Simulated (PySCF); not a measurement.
C2H6LuO2 at 2 levels of theory: results, times and hardware

C2H6LuO2 has 11 atoms, and is taken here with a charge of +1 and with spin multiplicity 1. A run at the r²SCAN level (167 basis functions) needed 12 s in PySCF, on 4 threads of an Arm Neoverse V2, building on an earlier run.

Neighbour distances: Lu–O 1.89 Å, Lu–C 3.28 Å, C–O 1.40 Å, C–H 1.10 Å. Single points with forces, run with PySCF 2.14.0. Settings: Lu def2-SVP with ECP28, O def2-SVP, C def2-SVP, H def2-SVP (167 functions); density fitting; started from an earlier run. Each one ran with 4 threads of an Arm Neoverse V2.

Method  Energy (hartree)  HOMO–LUMO gap (eV)  Wall time
BP86    −1466.79895       3.07                7.8 s
r²SCAN  −1465.43615       3.58                12 s

No cost ratio is given, because of a start from an earlier run.

The r²SCAN run was launched with:
    OMP_NUM_THREADS=4 python run.py

Times are wall-clock times, each measured once on a host shared with other jobs, which makes it rough. Results belong to these settings; their convergence is not shown here.
